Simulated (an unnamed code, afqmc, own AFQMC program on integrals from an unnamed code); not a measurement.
# How long does AFQMC/CISD take for CuS?

CuS has 2 atoms, and is taken here as neutral and with spin multiplicity 4, which need not be its ground state. A run at the AFQMC/CISD/def2-TZVPP level (106 basis functions) took 4.0 min in afqmc, on one NVIDIA H100 GPU and 2 threads of an AMD EPYC 7R13 (Zen 3), building on an earlier run.

Neighbour distances: Cu–S 2.08 Å. Single points, computed with the unnamed code. Settings: unrestricted.

| Method | Basis | Energy (hartree) | Correlation energy (hartree) | Hardware | Notes |
| --- | --- | --- | --- | --- | --- |
| PBE | def2-SVP (49 functions) | −2037.83976 | – | 1 thread, Arm Neoverse V1 |  |
| r²SCAN | def2-SVP (49 functions) | −2038.22180 | – | 1 thread, Arm Neoverse V1 |  |
| HF | def2-SVP (49 functions) | −2036.07084 | – | 1 thread, Arm Neoverse V1 |  |
| B3LYP | def2-SVP (49 functions) | −2038.31400 | – | 1 thread, Arm Neoverse V1 |  |
| PBE0 | def2-SVP (49 functions) | −2037.86365 | – | 1 thread, Arm Neoverse V1 |  |
| ωB97M-V | def2-SVP (49 functions) | −2038.12785 | – | 1 thread, Arm Neoverse V1 |  |
| B2PLYP | def2-SVP (49 functions) | −2037.76032 | – | 1 thread, Arm Neoverse V1 | 14 frozen orbitals |
| MP2 | def2-SVP (49 functions) | −2036.45615 | −0.38530 | 1 thread, Arm Neoverse V1 | 10 frozen orbitals; also forces |
| RPA@PBE | def2-SVP (49 functions) | −2036.58198 | −0.61348 | 1 thread, Arm Neoverse V1 | 14 frozen orbitals |
| CCSD(T) | def2-SVP (49 functions) | −2036.51298 | −0.48608 | 1 thread, Arm Neoverse V1 | 10 frozen orbitals |
| CCSD(T) | def2-QZVPP (170 functions) | −2037.12445 | −0.67378 | 1 × NVIDIA H100 + 1 thread, AMD EPYC 7R13 (Zen 3) | 14 frozen orbitals |
| CCSDT(Q) | def2-SVP (49 functions) | −2036.44082 | −0.41390 | 1 thread, Arm Neoverse V1 | 14 frozen orbitals |

No ratio to PBE/def2-SVP is drawn for the higher levels, because of different hardware or settings or searches for a lower state. Some correlated runs don't start from the lowest Hartree–Fock determinant. The T1 diagnostic reaches 0.081, so coupled cluster is less dependable here than usual.

The geometry is the same as above. Single point, computed with afqmc (an in-house AFQMC program). Settings: def2-TZVPP (106 functions); unrestricted; 17 correlated electrons; integrals made beforehand. AFQMC/CISD (phaseless, with the CISD trial state; statistical error 0.50 millihartree; time includes a release of the constraint) took 4.0 min on one NVIDIA H100 GPU and 2 threads of an AMD EPYC 7R13 (Zen 3). Result: energy −2037.01795 hartree.

The AFQMC/CISD/def2-TZVPP run was launched with `afqmc ham --method phaseless --trial cisd --walkers 400 --populations 10 --least-time 60 --time-step 0.005 --steps-per-block 50 --equilibration-blocks 40 --max-blocks 4000 --target-error 0.00024 --factor-cut 1e-05 --start spin_pure --seed 6748 --release-times 0.24,0.6,1.2,1.8,2.6 --release-step 0.04 --release-every 3 --taylor-order 6`.

Each time is the wall time of a single run on a shared host, where other jobs can slow it. Other jobs may have used the GPU too. The results hold for the settings shown, and need not be converged.
